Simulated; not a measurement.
# How long does HSE06 take for BaH4?

The system is a periodic cell of composition BaH4. A run at the HSE06 level (5 atoms, 6×6×6 k mesh) took 6.8 min, on 1 thread of an Intel Xeon 6975P-C (Granite Rapids).

Cell: 5 atoms, edges of 4.416, 4.416 and 4.411 Å, angles of 117.4°, 117.4° and 62.4°, 12.85 Å³ per atom. Single points, computed with an electronic-structure code. Settings: plane waves to 420 eV with PAW; no spin polarisation. Each one ran with 1 thread of an Intel Xeon 6975P-C (Granite Rapids).

| Method | k mesh | Gap (eV) | Pressure (GPa) | Largest force (eV/Å) | Wall time | Notes |
| --- | --- | --- | --- | --- | --- | --- |
| PBE | 8×8×8 | 2.63 | – | – | 3.4 s | started from an earlier run; also analysis of states |
| HSE06 | 6×6×6 | 3.63 | −0.4 | 0.278 | 6.8 min | also forces, stress, bands on a path, DOS, populations and fields on a grid |

No ratio is drawn from the two times, since the runs differ in settings.

The HSE06 run was launched with `dft run input.yaml --threads 1 --pin off --max-ram 2560MiB --backend cpu --events-out ev --progress --plain --runs-dir out`.

Each time is the wall time of a single run on a shared host, where other jobs can slow it. The program was a development build of December 2026, and later builds may differ in speed. Gaps are read on the k mesh, which can miss the band edges. The results hold for the settings shown, and need not be converged.
